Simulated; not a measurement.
# Timings for ZnSiNH4Br: r²SCAN, CCSD(T) and more

ZnSiNH4Br (SMILES N[SiH2][Zn][Br]) has 8 atoms, and is taken here as neutral and with spin multiplicity 1. A run at the CCSD(T)/def2-SVP level (115 basis functions) finished in 51 s, on 2 threads of an AMD EPYC (Zen 3).

Neighbour distances include: Zn–Br 2.26 Å, Zn–Si 2.37 Å, Si–N 1.74 Å, Si–H 1.50 to 1.51 Å. Single points, run with an electronic-structure code. Each one ran with 2 threads of an AMD EPYC (Zen 3).

| Method | Basis | Energy (hartree) | Correlation energy (hartree) | HOMO–LUMO gap (eV) | Dipole (D) | Wall time | Notes |
| --- | --- | --- | --- | --- | --- | --- | --- |
| PBE0 | def2-TZVPD (224 functions) | −4699.59387 | – | 6.09 | 3.23 | 27 s | also forces |
| MP2 | def2-TZVPP (241 functions) | −4697.50442 | −1.44219 | – | – | 26 s | 20 frozen orbitals |
| CCSD(T) | def2-SVP (115 functions) | −4696.22104 | −0.89287 | – | – | 51 s | 20 frozen orbitals |

No ratio to PBE0/def2-TZVPD is drawn for MP2/def2-TZVPP or CCSD(T)/def2-SVP, since the runs differ in settings.

Another geometry was used too. Neighbour distances include: Zn–Br 2.38 Å, Zn–Si 2.37 Å, Si–N 1.72 Å, Si–H 1.46 to 1.48 Å. Single point, computed with an electronic-structure code. Settings: def2-SVP (115 functions); no search from other starts. r²SCAN-D4 took 5.1 s on 2 threads of an AMD EPYC (Zen 3). Result: energy −4699.48916 hartree.

The CCSD(T)/def2-SVP run was launched with `dft run input.yaml --threads 2 --pin off --max-ram 4350MiB --events-out events.jsonl --progress --plain --runs-dir runs`.

Times are wall-clock times, each measured once on a shared host, where other jobs can slow it. The times of the program are those of a development build of December 2026. Unless noted, its times include a search for a lower state from other starts. Results belong to these settings; their convergence is not shown here.
